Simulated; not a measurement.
KAuTe at 5 levels of theory: results, times and hardware

The system is a crystal of composition KAuTe. A run at the HSE06 level (6 atoms, 6×6×2 k mesh) finished in 73 s, on one NVIDIA H100 GPU and 2 threads of an AMD EPYC 7R13 (Zen 3). Every run below took under five minutes.

Cell: 6 atoms, space group P6_3/mmc, edges of 4.714, 4.714 and 9.801 Å, angles of 90°, 90° and 120°, 31.43 Å³ per atom. Single points with forces and stress, run with an electronic-structure code. Settings: no spin polarisation.

Method  Basis        k mesh  Gap (eV)  Pressure (GPa)  Wall time  Hardware                                            Notes
PBE     PAW, 420 eV  6×6×4   none      1.2             20 s       2 threads, AMD EPYC 7R13 (Zen 3)                    also bands on a path and fields on a grid
r²SCAN  PAW, 500 eV  6×6×4   none      0.0             23 s       2 threads, AMD EPYC 7R13 (Zen 3)                    also bands on a path
HSE06   PAW, 420 eV  6×6×2   none      0.2             73 s       1 × NVIDIA H100 + 2 threads, AMD EPYC 7R13 (Zen 3)  also bands on a path
PBE0    PAW, 420 eV  6×6×2   0.58      0.1             54 s       1 × NVIDIA H100 + 2 threads, AMD EPYC 7R13 (Zen 3)

No ratio to PBE is drawn for r²SCAN, HSE06 or PBE0, since the runs differ in hardware or settings. A busy host probably lengthened the run of r²SCAN.

Starting cell: 6 atoms, space group P6_3/mmc, edges of 4.754, 4.754 and 10.068 Å, angles of 90°, 90° and 120°, 32.84 Å³ per atom. Relaxations of cell and atoms, computed with an electronic-structure code. Settings: a 6×6×2 k mesh; no spin polarisation. Each run used 2 threads of an AMD EPYC 7R13 (Zen 3).

Method  Basis        Relaxed volume (Å³/atom)  Gap (eV)  Wall time
PBEsol  PAW, 420 eV  30.71                     none      20 s
r²SCAN  PAW, 500 eV  31.43                     none      48 s

No cost ratio is given, since the runs differ in settings.

The r²SCAN (relaxation) run was launched with:
    dft run input.yaml --threads 2 --pin off --max-ram 18432MiB --backend cpu --events-out ev --progress --plain --runs-dir out

Each time is the wall time of a single run on a shared host, where other jobs can slow it. Other jobs may have used the GPU too. The program was a development build of December 2026, and later builds may differ in speed. Gaps are read on the k mesh, which can miss the band edges. Results belong to these settings; their convergence is not shown here.
